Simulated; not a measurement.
# What HF and r²SCAN cost for CH2GeTeZn

CH2GeTeZn (SMILES [CH]1=[Ge]2[ZnH-][Te+]12) has 6 atoms, and is taken here as neutral and with spin multiplicity 1. A run at the r²SCAN-D4/def2-SVP level (113 basis functions) finished in 4.8 s, on 2 threads of an Intel Xeon at 2.5 GHz (Skylake/Cascade Lake).

Neighbour distances include: Ge–Te 2.99 Å, Zn–Te 2.54 Å, Zn–Ge 2.57 Å, C–Te 2.19 Å. Single points, run with an electronic-structure code. Each one ran with 2 threads of an Intel Xeon at 2.5 GHz (Skylake/Cascade Lake).
- r²SCAN-D4 (def2-SVP, 113 functions; no search from other starts; core potential): 4.8 s; energy −4163.19783 hartree
- HF (STO-3G, 70 functions): 21 s; energy −10394.60604 hartree

No cost ratio is given, since the runs differ in settings.

The r²SCAN-D4/def2-SVP run was launched with `dft run input.yaml --threads 2 --pin off --max-ram 4350MiB --events-out events.jsonl --progress --plain --runs-dir runs`.

Times are wall-clock times, each measured once on a shared host, where other jobs can slow it. The times of the program are those of a development build of December 2026. Unless noted, its times include a search for a lower state from other starts. Results belong to these settings; their convergence is not shown here.
